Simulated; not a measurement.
# What PBE and HSE06 cost for Ga16PN15

The system is a supercell of composition Ga16PN15 with a charge of −1 per cell. A run at the HSE06 level (32 atoms, 1×1×1 shifted k mesh) finished in 2.3 min, on 8 threads of an Arm Neoverse V1, building on an earlier run. Every run below took under five minutes.

Cell: 32 atoms, edges of 6.437, 6.437 and 10.487 Å, angles of 90°, 90° and 120°, 11.76 Å³ per atom. Single points with forces, run with an electronic-structure code. Settings: a 1×1×1 shifted k mesh; spin-polarised; total moment held. Hardware for each run: 8 threads of an Arm Neoverse V1.

| Method | Basis | Gap (eV) | Largest force (eV/Å) | Net moment (μB) | Wall time | Notes |
| --- | --- | --- | --- | --- | --- | --- |
| PBE | PAW (an earlier set), 550 eV | 0.60 | 0.007 | 1.00 | 11 s |  |
| r²SCAN | PAW (an earlier set), 500 eV | 1.01 | 0.155 | 1.00 | 19 s |  |
| HSE06 | PAW (an earlier set), 420 eV | 1.60 | 0.210 | 1.00 | 2.3 min | started from an earlier run; also populations, field gradients and analysis of states |

No ratio to PBE is drawn for r²SCAN or HSE06, since the runs differ in settings. At one k point in this cell, the results of HSE06 may be off.

The HSE06 run was launched with `dft run input.yaml --threads 8 --pin off --max-ram 19783MiB --backend cpu --events-out ev --progress --plain --runs-dir out`.

Times are wall-clock times, each measured once on a shared host, where other jobs can slow it. The program was a development build of December 2026, and later builds may differ in speed. With spin, its times can include a search for a lower state. Gaps lie between the cell's highest filled and lowest empty level on the k mesh. The 1×1×1 mesh is coarse, and a denser one would cost more. Results belong to these settings; their convergence is not shown here.
